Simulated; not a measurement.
# Timings for SiHOCl: PBE, CCSD(T) and more

SiHOCl has 4 atoms, and is taken here as neutral and with spin multiplicity 1. A run at the CCSD(T)/def2-TZVPP level (129 basis functions) needed 5.5 s, on 4 threads of a virtual AMD Turin.

Neighbour distances: Si–Cl 2.02 Å, Si–O 1.51 Å, Si–H 1.47 Å. The geometry need not be a minimum. Single points, computed with an electronic-structure code. Each run used 4 threads of a virtual AMD Turin.

| Method | Basis | Energy (hartree) | Correlation energy (hartree) | HOMO–LUMO gap (eV) | Wall time | Notes |
| --- | --- | --- | --- | --- | --- | --- |
| LDA | def2-TZVPP (129 functions) | −822.44713 | – | – | 0.76 s |  |
| PBE-D4 | def2-TZVPP (129 functions) | −825.21754 | – | – | 1.0 s |  |
| B97M-V | def2-TZVPP (129 functions) | −825.40942 | – | – | 1.8 s |  |
| r²SCAN-D4 | def2-TZVPP (129 functions) | −825.53522 | – | – | 1.6 s |  |
| B3LYP-D4 | def2-TZVPP (129 functions) | −825.66629 | – | – | 1.1 s |  |
| PBE0-D4 | def2-TZVPP (129 functions) | −825.27231 | – | 6.78 | 1.1 s |  |
| ωB97M-V | def2-TZVPP (129 functions) | −825.56571 | – | – | 3.2 s |  |
| B2PLYP | def2-TZVPP (129 functions) | −825.33457 | – | – | 1.8 s | 11 frozen orbitals |
| MP2 | def2-QZVPP (227 functions) | −824.59460 | −0.58775 | – | 4.0 s | 11 frozen orbitals |
| RPA@PBE | def2-TZVPP (129 functions) | −824.80021 | −0.86422 | – | 2.8 s | 11 frozen orbitals |
| CCSD(T) | def2-TZVPP (129 functions) | −824.56474 | −0.58359 | – | 5.5 s | 11 frozen orbitals |

With matching settings and hardware, B2PLYP/def2-TZVPP took about 1.8 times as long as PBE-D4/def2-TZVPP, RPA@PBE/def2-TZVPP about 2.8 times and CCSD(T)/def2-TZVPP about 5.4 times. No ratio to PBE-D4/def2-TZVPP is drawn for MP2/def2-QZVPP, since the runs differ in settings.

The CCSD(T)/def2-TZVPP run was launched with `dft run in.yaml --threads 4 --pin off --events-out ev --progress --plain --max-ram 9574MiB`.

Each time is the wall time of a single run on a host shared with other jobs, which makes it rough. The times of the program are those of a development build of December 2026. Unless noted, its times include a search for a lower state from other starts. The results hold for the settings shown, and need not be converged.
